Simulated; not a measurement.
# TiMo17HS36 at 3 levels of theory: results, times and hardware

The system is a supercell of composition TiMo17HS36 with a charge of +1 per cell. A run at the HSE06 level (55 atoms, 1×1×1 shifted k mesh) finished in 13 s, on one NVIDIA H100 GPU and 2 threads of an AMD EPYC 7R13 (Zen 3), building on an earlier run. Every run below took under a minute.

Cell: 55 atoms, edges of 9.367, 9.367 and 12.083 Å, angles of 90°, 90° and 120°, 16.69 Å³ per atom. Single points with forces, run with an electronic-structure code. Settings: a 1×1×1 shifted k mesh; no spin polarisation. Hardware for each run: one NVIDIA H100 GPU and 2 threads of an AMD EPYC 7R13 (Zen 3).

| Method | Basis | Gap (eV) | Largest force (eV/Å) | Wall time | Notes |
| --- | --- | --- | --- | --- | --- |
| PBE | PAW (an earlier set), 550 eV | 0.24 | 0.017 | 7.0 s |  |
| r²SCAN | PAW (an earlier set), 500 eV | 0.29 | 0.309 | 2.7 s |  |
| HSE06 | PAW (an earlier set), 420 eV | – | 0.579 | 13 s | started from an earlier run; also populations and analysis of states |

No ratio to PBE is drawn for r²SCAN or HSE06, since the runs differ in settings. At one k point in this cell, the results of HSE06 may be off.

Times are wall-clock times, each measured once on a shared host, where other jobs can slow it. Other jobs may have used the GPU too. The program was a development build of December 2026, and later builds may differ in speed. Gaps lie between the cell's highest filled and lowest empty level on the k mesh. The 1×1×1 mesh is coarse, and a denser one would cost more. The results hold for the settings shown, and need not be converged.
